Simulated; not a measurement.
# What PBE and r²SCAN cost for Mn2NH

The system is a crystal of composition Mn2NH. A run at the r²SCAN level (4 atoms, 12×12×10 k mesh) finished in 1.7 min, on 1 thread of an Intel Xeon Platinum 8259CL (Cascade Lake). Every run below took under five minutes.

Cell: 4 atoms, space group P4/mmm, edges of 2.844, 2.844 and 3.917 Å, angles of 90°, 7.92 Å³ per atom. Single points with forces, stress and populations, computed with an electronic-structure code. Settings: a 12×12×10 k mesh; spin-polarised. Each one ran with 1 thread of an Intel Xeon Platinum 8259CL (Cascade Lake).
- PBE (plane waves to 420 eV with PAW; started from an earlier run; also bands on a path, DOS and Bader charges): 1.7 min; no gap, pressure 0.0 GPa, net moment 0.13 μB
- r²SCAN (plane waves to 500 eV with PAW): 1.7 min; no gap, pressure 12.8 GPa, net moment 0.19 μB

No cost ratio is given, since the runs differ in settings.

The r²SCAN run was launched with `dft run input.yaml --threads 1 --pin off --max-ram 2560MiB --backend cpu --events-out ev --progress --plain --runs-dir out`.

Each time is the wall time of a single run on a shared host, where other jobs can slow it. The program was a development build of December 2026, and later builds may differ in speed. With spin, its times can include a search for a lower state. Some runs may not have reached the lowest state. Results belong to these settings; their convergence is not shown here.
